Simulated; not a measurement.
# What PBE and MP2 cost for Li8Cl8

Li8Cl8 has 16 atoms, and is taken here as neutral and with spin multiplicity 1. A run at the MP2/def2-SVP level (216 basis functions) needed 9.0 s, on 4 threads of an Intel Xeon at 2.7 GHz, building on an earlier run. Every run below took under a minute.

Neighbour distances: Li–Cl 2.19 to 2.43 Å, Li–Li 2.82 to 3.04 Å. Single points, computed with an electronic-structure code. Settings: no search from other starts. Hardware for each run: 4 threads of an Intel Xeon at 2.7 GHz.

| Method | Basis | Energy (hartree) | Correlation energy (hartree) | HOMO–LUMO gap (eV) | Wall time | Notes |
| --- | --- | --- | --- | --- | --- | --- |
| PBE-D4 | def2-TZVP (408 functions) | −3741.22359 | – | 4.85 | 11 s | started from an earlier run |
| B97M-V | def2-TZVP (408 functions) | −3742.18195 | – | 5.39 | 30 s | started from an earlier run |
| r²SCAN-D4 | def2-TZVP (408 functions) | −3742.65262 | – | 5.86 | 24 s | started from an earlier run; also forces |
| HF | 6-31G (176 functions) | −3736.45996 | – | 11.50 | 4.6 s |  |
| B3LYP-D4 | 6-31G (176 functions) | −3742.79785 | – | 6.19 | 10 s |  |
| PBE0-D4 | def2-TZVP (408 functions) | −3741.56661 | – | 6.78 | 34 s | started from an earlier run |
| MP2 | def2-SVP (216 functions) | −3736.70232 | −1.16721 | – | 9.0 s | 40 frozen orbitals; started from an earlier run |

At the same numerical settings on the same kind of machine, B3LYP-D4/6-31G took about 2.2 times as long as HF/6-31G. No ratio to HF/6-31G is drawn for PBE0-D4/def2-TZVP or MP2/def2-SVP, since the runs differ in settings.

The MP2/def2-SVP run was launched with `dft run in.yaml --threads 4 --pin off --events-out ev --progress --plain --max-ram 6963MiB`.

Times are wall-clock times, each measured once on a shared host, where other jobs can slow it. The times of the program are those of a development build of December 2026. Results belong to these settings; their convergence is not shown here.
